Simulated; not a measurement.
# What r²SCAN and CCSD(T) cost for Si2PH2

Si2PH2 (SMILES [Si]1=P[SiH2]1) has 5 atoms, and is taken here as neutral and with spin multiplicity 2. A run at the CCSD(T)/def2-SVP level (64 basis functions) needed 5.4 s, on 1 thread of an Arm Neoverse V1. Every run below took under a minute.

Neighbour distances: Si–P 2.13 to 2.19 Å, Si–Si 2.50 Å, Si–H 1.49 Å. Single points, run with an electronic-structure code. Settings: unrestricted. Each one ran with 1 thread of an Arm Neoverse V1.
- PBE0 (def2-TZVPD, 147 functions; also forces): 13 s; energy −921.13755 hartree, dipole 1.04 D
- MP2 (def2-TZVPP, 154 functions; 15 frozen orbitals): 17 s; energy −920.08632 hartree, correlation energy −0.35205 hartree
- CCSD(T) (def2-SVP, 64 functions; 15 frozen orbitals): 5.4 s; energy −919.74854 hartree, correlation energy −0.33772 hartree

No ratio to PBE0/def2-TZVPD is drawn for MP2/def2-TZVPP or CCSD(T)/def2-SVP, since the runs differ in settings.

Another geometry was used too. Neighbour distances: Si–P 2.17 to 2.18 Å, Si–Si 2.50 Å, Si–H 1.47 Å. Single point, computed with an electronic-structure code. Settings: def2-SVP (64 functions); unrestricted; no search from other starts. r²SCAN-D4 took 3.9 s on 1 thread of an Arm Neoverse V1. Result: energy −921.11227 hartree.

The CCSD(T)/def2-SVP run was launched with `dft run input.yaml --threads 1 --pin off --max-ram 2610MiB --events-out events.jsonl --progress --plain --runs-dir runs`.

Times are wall-clock times, each measured once on a host shared with other jobs, which makes it rough. The times of the program are those of a development build of December 2026. Unless noted, its times include a search for a lower state from other starts. Results belong to these settings; their convergence is not shown here.
